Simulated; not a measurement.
# The cost of calculations on BSiPH3

BSiPH3 (SMILES [BH3-][Si+]=[P]) has 6 atoms, and is taken here as neutral and with spin multiplicity 2. A run at the r²SCAN-D4/def2-SVP level (65 basis functions) took 38 s, on 1 thread of an Intel Xeon at 2.5 GHz (Skylake/Cascade Lake). Every run below took under a minute.

Neighbour distances: Si–P 2.09 Å, B–Si 1.95 Å, B–H 1.20 Å. Single points, run with an electronic-structure code. Settings: unrestricted. Each run used 1 thread of an Intel Xeon at 2.5 GHz (Skylake/Cascade Lake).
- r²SCAN-D4 (def2-SVP, 65 functions; no search from other starts): 38 s; energy −657.10374 hartree
- HF (STO-3G, 26 functions): 3.6 s; energy −648.51768 hartree

No ratio is drawn from the two times, since the runs differ in settings. ⟨S²⟩ of the unrestricted determinant reaches 1.44, against 0.75 for a pure spin state.

The r²SCAN-D4/def2-SVP run was launched with `dft run input.yaml --threads 1 --pin off --max-ram 2610MiB --events-out events.jsonl --progress --plain --runs-dir runs`.

Times are wall-clock times, each measured once on a shared host, where other jobs can slow it. The times of the program are those of a development build of December 2026. Unless noted, its times include a search for a lower state from other starts. Results belong to these settings; their convergence is not shown here.
